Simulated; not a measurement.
What PBE and HSE06 cost for La16O23

The system is a supercell of composition La16O23 with a charge of +1 per cell. A run at the HSE06 level (39 atoms, 1×1×1 shifted k mesh) finished in 2.2 min, on 8 threads of an Intel Xeon 6975P-C (Granite Rapids), building on an earlier run. Every run below took under five minutes.

Cell: 39 atoms, edges of 7.881, 7.881 and 12.376 Å, angles of 90°, 90° and 120°, 17.07 Å³ per atom. Single points with forces, computed with an electronic-structure code. Settings: a 1×1×1 shifted k mesh; spin-polarised; total moment held. Each one ran with 8 threads of an Intel Xeon 6975P-C (Granite Rapids).

Method  Basis                         Gap (eV)  Largest force (eV/Å)  Net moment (μB)  Wall time  Notes
LDA     PAW (an earlier set), 420 eV  0.74      0.341                 1.00             11 s
PBE     PAW (an earlier set), 550 eV  1.13      0.015                 1.00             14 s
r²SCAN  PAW (an earlier set), 500 eV  1.40      0.045                 1.00             17 s
HSE06   PAW (an earlier set), 420 eV  1.89      0.226                 1.00             2.2 min    started from an earlier run; also populations, field gradients and analysis of states

No ratio to PBE is drawn for r²SCAN or HSE06, since the runs differ in settings. From LDA to HSE06 the gap goes from 0.74 to 1.89 eV.

The HSE06 run was launched with:
    dft run input.yaml --threads 8 --pin off --max-ram 18841MiB --backend cpu --events-out ev --progress --plain --runs-dir out

Times are wall-clock times, each measured once on a host shared with other jobs, which makes it rough. The times of the program are those of a development build of December 2026. With spin, its times can include a search for a lower state. Gaps lie between the cell's highest filled and lowest empty level on the k mesh. The 1×1×1 mesh is coarse, and a denser one would cost more. Results belong to these settings; their convergence is not shown here.
